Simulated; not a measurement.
# CH2AlBCuI: results and run times by method

CH2AlBCuI (SMILES B=[CH][Al]([Cu])[I]) has 7 atoms, and is taken here as neutral and with spin multiplicity 1. A run at the CCSD(T)/def2-SVP level (113 basis functions) finished in 27 s, on 2 threads of an Arm Neoverse V1. Every run below took under a minute.

Neighbour distances include: Al–I 2.54 Å, Cu–Al 2.29 Å, Al–C 1.94 Å, B–C 1.37 Å. Single points, computed with an electronic-structure code. Settings: core potential. Hardware for each run: 2 threads of an Arm Neoverse V1.
- MP2 (def2-TZVPP, 246 functions; 16 frozen orbitals): 13 s; energy −2242.97049 hartree, correlation energy −1.68555 hartree
- CCSD(T) (def2-SVP, 113 functions; 16 frozen orbitals): 27 s; energy −2241.68292 hartree, correlation energy −0.79441 hartree

No ratio is drawn from the two times, since the runs differ in settings.

Another geometry was used too. Neighbour distances include: Al–I 2.58 Å, Cu–Al 2.32 Å, Al–C 1.99 Å, B–C 1.38 Å. Single point, computed with an electronic-structure code. Settings: def2-SVP (113 functions); no search from other starts; core potential. r²SCAN-D4 took 3.0 s on 2 threads of an Arm Neoverse V1. Result: energy −2244.49600 hartree.

The CCSD(T)/def2-SVP run was launched with `dft run input.yaml --threads 2 --pin off --max-ram 4350MiB --events-out events.jsonl --progress --plain --runs-dir runs`.

Each time is the wall time of a single run on a host shared with other jobs, which makes it rough. The times of the program are those of a development build of December 2026. Unless noted, its times include a search for a lower state from other starts. Results belong to these settings; their convergence is not shown here.
